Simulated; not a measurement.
# The cost of calculations on C5H7Cl2F

C5H7Cl2F (SMILES FC1CCC1C(Cl)Cl) has 15 atoms, and is taken here as neutral and with spin multiplicity 1. A run at the r²SCAN-D4/def2-SVP level (155 basis functions) finished in 3.0 s, on 4 threads of an Arm Neoverse V1. Every run below took under ten seconds.

Neighbour distances: C–Cl 1.78 Å, C–F 1.37 Å, C–C 1.51 to 1.55 Å, C–H 1.09 Å. Single points, run with an electronic-structure code. Each one ran with 4 threads of an Arm Neoverse V1.
- r²SCAN-D4 (def2-SVP, 155 functions; no search from other starts): 3.0 s; energy −1214.23479 hartree
- HF (STO-3G, 55 functions): 0.28 s; energy −1198.29743 hartree

No cost ratio is given, since the runs differ in settings.

The r²SCAN-D4/def2-SVP run was launched with `dft run input.yaml --threads 4 --pin off --max-ram 7830MiB --events-out events.jsonl --progress --plain --runs-dir runs`.

Times are wall-clock times, each measured once on a host shared with other jobs, which makes it rough. The times of the program are those of a development build of December 2026. Unless noted, its times include a search for a lower state from other starts. Results belong to these settings; their convergence is not shown here.
